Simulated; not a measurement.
# What PBE and HSE06 cost for BaS2

The system is a crystal of composition BaS2. A run at the HSE06 level (3 atoms, 6×6×6 k mesh) needed 24 min, on 1 thread of an Arm Neoverse V1.

Cell: 3 atoms, space group Immm, edges of 4.950 Å, angles of 113.9°, 110.3° and 104.3°, 30.90 Å³ per atom. Single points, computed with an electronic-structure code. Settings: plane waves to 420 eV with PAW; no spin polarisation. Each run used 1 thread of an Arm Neoverse V1.

| Method | k mesh | Gap (eV) | Pressure (GPa) | Largest force (eV/Å) | Wall time | Notes |
| --- | --- | --- | --- | --- | --- | --- |
| PBE | 8×8×8 | 0.92 | – | – | 9.3 s | started from an earlier run; also analysis of states |
| PBEsol | 8×8×8 | 0.82 | −2.0 | 0.069 | 49 s | also forces, stress, bands on a path, DOS, Bader charges and populations |
| HSE06 | 6×6×6 | 1.98 | −0.7 | 0.295 | 24 min | also forces, stress, bands on a path, DOS and populations |

No ratio to PBE is drawn for HSE06, since the runs differ in settings.

Starting cell: 6 atoms, space group Immm, edges of 5.226, 5.963 and 5.600 Å, angles of 90°, 29.08 Å³ per atom. Relaxation of cell and atoms, run with an electronic-structure code. Settings: plane waves to 500 eV with PAW; a 4×4×4 k mesh; no spin polarisation. r²SCAN+rVV10 took 51 s on 2 threads of an AMD EPYC 7R13 (Zen 3). Result: relaxed volume 30.10 Å³/atom, gap 1.20 eV.

The HSE06 run was launched with `dft run input.yaml --threads 1 --pin off --max-ram 2560MiB --backend cpu --events-out ev --progress --plain --runs-dir out`.

Times are wall-clock times, each measured once on a shared host, where other jobs can slow it. The times of the program are those of a development build of December 2026. Gaps are read on the k mesh, which can miss the band edges. The results hold for the settings shown, and need not be converged.
